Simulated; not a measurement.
# Na4: results and run times by method

Na4 has 4 atoms, and is taken here with a charge of −1 and with spin multiplicity 2. A run at the PBE0/def2-TZVPD level (140 basis functions) finished in 30 s, on 4 threads of an Arm Neoverse V1. Every run below took under a minute.

Neighbour distances: Na–Na 3.15 to 3.59 Å. Single points, run with an electronic-structure code. Settings: def2-TZVPD (140 functions); unrestricted. Each one ran with 4 threads of an Arm Neoverse V1.

| Method | Energy (hartree) | Wall time | Notes |
| --- | --- | --- | --- |
| PBE | −648.74368 | 4.2 s | no search from other starts; started from an earlier run |
| r²SCAN | −649.07075 | 11 s | no search from other starts; started from an earlier run |
| PBE0 | −648.79599 | 30 s |  |

No ratio to PBE is drawn for r²SCAN or PBE0, because of different settings or a start from an earlier run. The highest filled level lies above zero in at least one run, where the extra charge is then held only by the finite basis. ⟨S²⟩ of the unrestricted determinant reaches 1.13, against 0.75 for a pure spin state.

The PBE0 run was launched with `dft run in.yaml --threads 4 --pin off --events-out ev --progress --plain --max-ram 3916MiB`.

Each time is the wall time of a single run on a shared host, where other jobs can slow it. The times of the program are those of a development build of December 2026. Unless noted, its times include a search for a lower state from other starts. Results belong to these settings; their convergence is not shown here.
